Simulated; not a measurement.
# The cost of calculations on In2Sb

The system is a crystal of composition In2Sb. A relaxation of cell and atoms at the r²SCAN level (6 atoms, 12×12×6 k mesh) needed 14 min, on 1 thread of an Intel Xeon at 2.5 GHz (Skylake/Cascade Lake).

Starting cell: 6 atoms, space group P6_3/mmc, edges of 5.380, 5.380 and 6.723 Å, angles of 90°, 90° and 120°, 28.08 Å³ per atom. Relaxations of cell and atoms, computed with an electronic-structure code. Settings: a 12×12×6 k mesh; no spin polarisation. Hardware for each run: 1 thread of an Intel Xeon at 2.5 GHz (Skylake/Cascade Lake).
- PBE (plane waves to 420 eV with PAW): 6.5 min; relaxed volume 28.09 Å³/atom, no gap
- PBEsol (plane waves to 420 eV with PAW): 6.2 min; relaxed volume 26.25 Å³/atom, no gap
- r²SCAN (plane waves to 500 eV with PAW): 14 min; relaxed volume 27.29 Å³/atom, no gap

No ratio to PBE is drawn for r²SCAN, since the runs differ in settings.

The r²SCAN run was launched with `dft run input.yaml --threads 1 --pin off --max-ram 2560MiB --backend cpu --events-out ev --progress --plain --runs-dir out`.

Each time is the wall time of a single run on a shared host, where other jobs can slow it. The program was a development build of December 2026, and later builds may differ in speed. Results belong to these settings; their convergence is not shown here.
